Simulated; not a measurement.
# Timings for Zn3Se2S: PBE, HSE06 and more

The system is a crystal of composition Zn3Se2S. A run at the HSE06 level (6 atoms, 6×6×6 k mesh) needed 9.0 min, on 4 threads of an Arm Neoverse V1. Every run below took under ten minutes.

Cell: 6 atoms, space group I-4m2, edges of 8.807 Å, angles of 154.1°, 154.1° and 36.9°, 21.64 Å³ per atom. Single points with forces, stress and bands on a path, run with an electronic-structure code. Settings: no spin polarisation. Each run used 4 threads of an Arm Neoverse V1.
- PBE (plane waves to 420 eV with PAW; 10×10×10 mesh; also fields on a grid): 32 s; gap 1.50 eV, pressure 2.2 GPa, largest force 0.021 eV/Å
- r²SCAN (plane waves to 500 eV with PAW; 10×10×10 mesh; also fields on a grid): 49 s; gap 2.06 eV, pressure 0.0 GPa, largest force 0.001 eV/Å
- HSE06 (plane waves to 420 eV with PAW; 6×6×6 mesh): 9.0 min; gap 2.64 eV, pressure 1.3 GPa, largest force 0.010 eV/Å
- PBE0 (plane waves to 420 eV with PAW; 6×6×6 mesh; also fields on a grid): 9.4 min; gap 3.27 eV, pressure 1.1 GPa, largest force 0.010 eV/Å

No ratio to PBE is drawn for r²SCAN, HSE06 or PBE0, since the runs differ in settings.

Starting cell: 6 atoms, space group I-4m2, edges of 8.907 Å, angles of 154.1°, 154.1° and 36.9°, 22.36 Å³ per atom. Relaxation of cell and atoms, computed with an electronic-structure code. Further output: fields on a grid. Settings: plane waves to 500 eV with PAW; an 8×8×8 k mesh; no spin polarisation. r²SCAN took 1.8 min on 4 threads of an Arm Neoverse V1. Result: relaxed volume 21.64 Å³/atom, gap 2.06 eV.

The HSE06 run was launched with `dft run input.yaml --threads 4 --pin off --max-ram 5529MiB --backend cpu --events-out ev --progress --plain --runs-dir out`.

Each time is the wall time of a single run on a host shared with other jobs, which makes it rough. The program was a development build of December 2026, and later builds may differ in speed. Gaps are read on the k mesh, which can miss the band edges. The results hold for the settings shown, and need not be converged.
